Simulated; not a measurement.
Timings for Ga2H2F4: HF and r²SCAN

Ga2H2F4 (SMILES [F][Ga-]1([F])[F+][GaH2-][F+]1) has 8 atoms, and is taken here as neutral and with spin multiplicity 1. A run at the r²SCAN-D4/def2-SVP level (130 basis functions) took 3.3 s, on 2 threads of an Arm Neoverse V2.

Neighbour distances: Ga–F 1.72 to 2.02 Å, Ga–H 1.53 Å. Single points, run with an electronic-structure code. Each one ran with 2 threads of an Arm Neoverse V2.

Method     Basis                     Energy (hartree)  HOMO–LUMO gap (eV)  Wall time  Notes
r²SCAN-D4  def2-SVP (130 functions)  −4249.50918       6.75                3.3 s      no search from other starts
HF         STO-3G (58 functions)     −4195.20166       –                   0.58 s

No ratio is drawn from the two times, since the runs differ in settings.

The r²SCAN-D4/def2-SVP run was launched with:
    dft run input.yaml --threads 2 --pin off --max-ram 6090MiB --events-out events.jsonl --progress --plain --runs-dir runs

Each time is the wall time of a single run on a shared host, where other jobs can slow it. The times of the program are those of a development build of December 2026. Unless noted, its times include a search for a lower state from other starts. The results hold for the settings shown, and need not be converged.
